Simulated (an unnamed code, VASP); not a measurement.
# Rb6Cl6 at 2 levels of theory: results, times and hardware

The system is a slab of composition Rb6Cl6. A run at the HSE06 level (12 atoms, 4×4×1 k mesh) finished in 7.2 s in the unnamed code, on one NVIDIA GB200 GPU and 8 threads of an Arm Neoverse V2.

Cell: 12 atoms, edges of 4.629, 4.629 and 29.367 Å, angles of 90°. Single point with forces, populations and analysis of states, computed with the unnamed code. Settings: plane waves to 420 eV with PAW; a 4×4×1 k mesh; no spin polarisation. HSE06 took 7.2 s on one NVIDIA GB200 GPU and 8 threads of an Arm Neoverse V2. Result: gap 6.07 eV, largest force 0.068 eV/Å.

The cell is the same as above. Single point with forces, stress and fields on a grid, run with VASP 6.6.1. Settings: plane waves to 400 eV with PAW (Cl, Rb_sv); a 6×6×1 k mesh; no spin polarisation. PBEsol result: gap 4.80 eV, largest force 0.006 eV/Å.

The HSE06 run was launched with `dft run in.yaml --threads 8 --pin off --max-ram 118750MiB --runs-dir r --events-out ev --progress --plain --backend cuda --devices 0, --max-vram 170GiB`.

Each time is the wall time of a single run on a host shared with other jobs, which makes it rough. Other jobs may have used the GPU too. The times of the unnamed code are those of a development build of December 2026. Gaps lie between the cell's highest filled and lowest empty level on the k mesh. The results hold for the settings shown, and need not be converged.
